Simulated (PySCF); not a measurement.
# C6H7NO2S at 2 levels of theory: results, times and hardware

C6H7NO2S (SMILES CS(=O)(=O)c1ccncc1) has 17 atoms, and is taken here as neutral and with spin multiplicity 1. An NMR calculation at the PBE0/pcSseg-1 level (212 basis functions) needed 1.7 min in PySCF, on 1 thread of an Intel Xeon at 2.5 GHz.

Neighbour distances include: S–O 1.46 Å, C–S 1.78 to 1.79 Å, C–N 1.33 Å, C–C 1.39 to 1.40 Å. TDDFT calculation with polarisability, run with PySCF 2.14.0 (with in-house routines). Settings: def2-SVPD (269 functions); density fitting; continuum solvent, acetone. ωB97X-D (6 singlets) took 2.6 min on 1 thread of an Intel Xeon at 2.5 GHz. Result: lowest singlet excitation 4.80 eV, HOMO–LUMO gap 9.80 eV.

The geometry is the same as above. NMR calculation with field gradients, run with PySCF 2.14.0 (with in-house routines). Settings: pcSseg-1 (212 functions); density fitting; continuum solvent, acetone. PBE0 took 1.7 min on 1 thread of an Intel Xeon at 2.5 GHz. Result: mean C shielding 55.2 ppm, mean H shielding 25.07 ppm, HOMO–LUMO gap 6.20 eV.

Each time is the wall time of a single run on a shared host, where other jobs can slow it. The results hold for the settings shown, and need not be converged.
